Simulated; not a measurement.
# What r²SCAN and CCSD(T) cost for C3H4BrGeNO

C3H4BrGeNO (SMILES [GeH3][c]1ocnc1Br) has 11 atoms, and is taken here as neutral and with spin multiplicity 1. A run at the CCSD(T)/def2-SVP level (154 basis functions) finished in 1.7 min, on 2 threads of an Intel Xeon at 2.7 GHz. Every run below took under five minutes.

Neighbour distances include: C–Br 1.88 Å, Ge–C 1.95 Å, C–O 1.36 to 1.38 Å, C–N 1.30 to 1.38 Å. Single points, run with an electronic-structure code. Each one ran with 2 threads of an Intel Xeon at 2.7 GHz.

| Method | Basis | Energy (hartree) | Correlation energy (hartree) | Wall time | Notes |
| --- | --- | --- | --- | --- | --- |
| MP2 | def2-TZVPP (307 functions) | −4894.51188 | −1.43540 | 23 s | 23 frozen orbitals |
| CCSD(T) | def2-SVP (154 functions) | −4893.47349 | −1.26047 | 1.7 min | 23 frozen orbitals |

No cost ratio is given, since the runs differ in settings.

Another geometry was used too. Neighbour distances include: C–Br 1.86 Å, Ge–C 1.93 Å, C–O 1.33 to 1.36 Å, C–N 1.29 to 1.36 Å. Single point, run with an electronic-structure code. Settings: def2-SVP (154 functions); no search from other starts. r²SCAN-D4 took 3.6 s on 2 threads of an Intel Xeon at 2.7 GHz. Result: energy −4896.92627 hartree, HOMO–LUMO gap 4.79 eV.

The CCSD(T)/def2-SVP run was launched with `dft run input.yaml --threads 2 --pin off --max-ram 5220MiB --events-out events.jsonl --progress --plain --runs-dir runs`.

Times are wall-clock times, each measured once on a shared host, where other jobs can slow it. The program was a development build of December 2026, and later builds may differ in speed. Unless noted, its times include a search for a lower state from other starts. The results hold for the settings shown, and need not be converged.
